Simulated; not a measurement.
C4H9FGe: results and run times by method

C4H9FGe (SMILES [CH3][GeH2][C](C)=CF) has 15 atoms, and is taken here as neutral and with spin multiplicity 1. A run at the r²SCAN-D4/def2-SVP level (147 basis functions) finished in 3.3 s, on 4 threads of an Arm Neoverse N1. Every run below took under ten seconds.

Neighbour distances include: Ge–C 1.97 Å, C–F 1.36 Å, C–C 1.32 to 1.50 Å, Ge–H 1.50 to 1.51 Å. Single points, computed with an electronic-structure code. Each run used 4 threads of an Arm Neoverse N1.

Method     Basis                     Energy (hartree)  Wall time  Notes
r²SCAN-D4  def2-SVP (147 functions)  −2334.05785       3.3 s      no search from other starts
HF         STO-3G (52 functions)     −2304.65335       0.39 s

No ratio is drawn from the two times, since the runs differ in settings.

The r²SCAN-D4/def2-SVP run was launched with:
    dft run input.yaml --threads 4 --pin off --max-ram 7830MiB --events-out events.jsonl --progress --plain --runs-dir runs

Times are wall-clock times, each measured once on a host shared with other jobs, which makes it rough. The program was a development build of December 2026, and later builds may differ in speed. Unless noted, its times include a search for a lower state from other starts. The results hold for the settings shown, and need not be converged.
